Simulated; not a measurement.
# How long does r²SCAN take for OsF4?

The system is a crystal of composition OsF4. A run at the r²SCAN level (10 atoms, 6×6×4 k mesh) finished in 31 s, on 1 thread of an Intel Xeon 6975P-C (Granite Rapids). Every run below took under a minute.

Cell: 10 atoms, space group P4/mmm, edges of 6.041, 6.041 and 8.625 Å, angles of 90°, 31.47 Å³ per atom. Single points with forces and stress, run with an electronic-structure code. Settings: no spin polarisation. Each run used 1 thread of an Intel Xeon 6975P-C (Granite Rapids).
- PBE (plane waves to 420 eV with PAW; 2×2×2 mesh): 4.4 s; gap 0.45 eV, pressure 0.0 GPa, largest force 0.009 eV/Å
- r²SCAN (plane waves to 500 eV with PAW; 6×6×4 mesh): 31 s; gap 0.49 eV, pressure −1.8 GPa, largest force 0.606 eV/Å

No ratio is drawn from the two times, since the runs differ in settings.

The r²SCAN run was launched with `dft run input.yaml --threads 1 --pin off --max-ram 2560MiB --backend cpu --events-out ev --progress --plain --runs-dir out`.

Times are wall-clock times, each measured once on a shared host, where other jobs can slow it. The times of the program are those of a development build of December 2026. Gaps are read on the k mesh, which can miss the band edges. Results belong to these settings; their convergence is not shown here.
